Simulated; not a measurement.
# Timings for Ru2H2: PBE, RPA@PBE and more

Ru2H2 has 4 atoms, and is taken here with a charge of −1 and with spin multiplicity 4, which need not be its ground state. A run at the RPA@PBE/def2-TZVPD level (98 basis functions) took 9.0 s, on 4 threads of an AMD EPYC, building on an earlier run.

Neighbour distances: Ru–Ru 2.14 Å, Ru–H 1.61 Å. Single points, computed with an electronic-structure code. Settings: unrestricted. Hardware for each run: 4 threads of an AMD EPYC.

| Method | Basis | Energy (hartree) | Correlation energy (hartree) | Wall time | Notes |
| --- | --- | --- | --- | --- | --- |
| PBE-D4 | def2-TZVPD (98 functions) | −191.04112 | – | 4.3 s | no search from other starts; core potential; started from an earlier run |
| revPBE-D4 | def2-TZVPD (98 functions) | −191.12747 | – | 4.4 s | no search from other starts; core potential; started from an earlier run |
| B97M-V | def2-TZVPD (98 functions) | −190.94371 | – | 13 s | no search from other starts; core potential; started from an earlier run |
| r²SCAN-D4 | def2-TZVPD (98 functions) | −191.04663 | – | 11 s | no search from other starts; core potential; started from an earlier run |
| HF | STO-3G (56 functions) | −8796.36037 | – | 12 s | no search from other starts |
| BHLYP-D4 | def2-TZVPD (98 functions) | −190.66674 | – | 14 s | no search from other starts; core potential; started from an earlier run |
| PBE0-D4 | def2-TZVPD (98 functions) | −190.91683 | – | 19 s | core potential; started from an earlier run |
| r²SCANh-D4 | def2-TZVPD (98 functions) | −190.98980 | – | 17 s | no search from other starts; core potential; started from an earlier run |
| PBE-QIDH | def2-TZVPD (98 functions) | −190.66663 | – | 19 s | no frozen orbitals; no search from other starts; core potential; started from an earlier run |
| MP2 | def2-TZVPD (98 functions) | −190.20119 | −0.94272 | 17 s | no frozen orbitals; no search from other starts; core potential; started from an earlier run |
| RPA@PBE | def2-TZVPD (98 functions) | −190.60268 | −1.48732 | 9.0 s | no frozen orbitals; no search from other starts; core potential; started from an earlier run |

No ratio to PBE-D4/def2-TZVPD is drawn for the higher levels, because of different settings or a start from an earlier run. The highest filled level lies above zero in at least one run, where the extra charge is then held only by the finite basis. ⟨S²⟩ of the unrestricted determinant reaches 6.69, against 3.75 for a pure spin state.

The RPA@PBE/def2-TZVPD run was launched with `dft run in.yaml --threads 4 --pin off --events-out ev --progress --plain --max-ram 3916MiB`.

Each time is the wall time of a single run on a host shared with other jobs, which makes it rough. The times of the program are those of a development build of December 2026. Unless noted, its times include a search for a lower state from other starts. Results belong to these settings; their convergence is not shown here.
